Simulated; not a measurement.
# Timings for CaSn2N2: PBE, r²SCAN and more

The system is a crystal of composition CaSn2N2. A run at the r²SCAN level (5 atoms, 12×12×12 k mesh) finished in 50 s, on 1 thread of an Intel Xeon at 2.7 GHz, building on an earlier run.

Cell: 5 atoms, space group R-3m, edges of 9.856 Å, angles of 19.8°, 19.22 Å³ per atom. Single points, run with an electronic-structure code. Settings: a 12×12×12 k mesh; no spin polarisation. Each run used 1 thread of an Intel Xeon at 2.7 GHz.

| Method | Basis | Gap (eV) | Pressure (GPa) | Largest force (eV/Å) | Wall time | Notes |
| --- | --- | --- | --- | --- | --- | --- |
| LDA | PAW, 420 eV | 1.24 | −6.0 | 0.532 | 2.4 min | also forces, stress, bands on a path, DOS, Bader charges, populations and fields on a grid |
| PBE | PAW, 420 eV | 1.26 | 0.0 | 0.009 | 2.4 min | also forces, stress, bands on a path, DOS, Bader charges, populations and fields on a grid |
| r²SCAN | PAW, 500 eV | 1.52 | – | – | 50 s | started from an earlier run; also analysis of states |

No ratio to PBE is drawn for r²SCAN, since the runs differ in settings.

The r²SCAN run was launched with `dft run input.yaml --threads 1 --pin off --max-ram 2560MiB --backend cpu --events-out ev --progress --plain --runs-dir out`.

Times are wall-clock times, each measured once on a shared host, where other jobs can slow it. The program was a development build of December 2026, and later builds may differ in speed. Gaps are read on the k mesh, which can miss the band edges. The results hold for the settings shown, and need not be converged.
